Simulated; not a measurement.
# Timings for C2H4FNSi: B3LYP and CCSD

C2H4FNSi (SMILES FC1=C([SiH3])N1) has 9 atoms, and is taken here as neutral and with spin multiplicity 3, which need not be its ground state. A run at the CCSD/cc-pVDZ level (94 basis functions) needed 34 s, on 2 threads of an Arm Neoverse V1. Every run below took under a minute.

Neighbour distances include: Si–C 1.75 Å, C–F 1.24 Å, C–N 1.32 to 1.62 Å, C–C 1.23 Å. The geometry need not be a minimum. Single point, run with an electronic-structure code. Settings: cc-pVDZ (94 functions); restricted open-shell. CCSD (9 frozen orbitals) took 34 s on 2 threads of an Arm Neoverse V1. Result: energy −521.30754 hartree, correlation energy −0.72133 hartree.

Another geometry was used too. Neighbour distances include: Si–C 1.82 Å, C–F 1.27 Å, C–N 1.42 to 1.72 Å, C–C 1.31 Å. The geometry need not be a minimum. Single point with forces, computed with an electronic-structure code. Settings: def2-mTZVPP (133 functions); restricted open-shell; density fitting. B3LYP took 9.0 s on 2 threads of an Arm Neoverse V1. Result: energy −522.54287 hartree, dipole 1.46 D.

The CCSD/cc-pVDZ run was launched with `dft run in.yaml --threads 2 --pin off --events-out ev --progress --plain --max-ram 4352MiB`.

Each time is the wall time of a single run on a shared host, where other jobs can slow it. The times of the program are those of a development build of December 2026. Unless noted, its times include a search for a lower state from other starts. The results hold for the settings shown, and need not be converged.
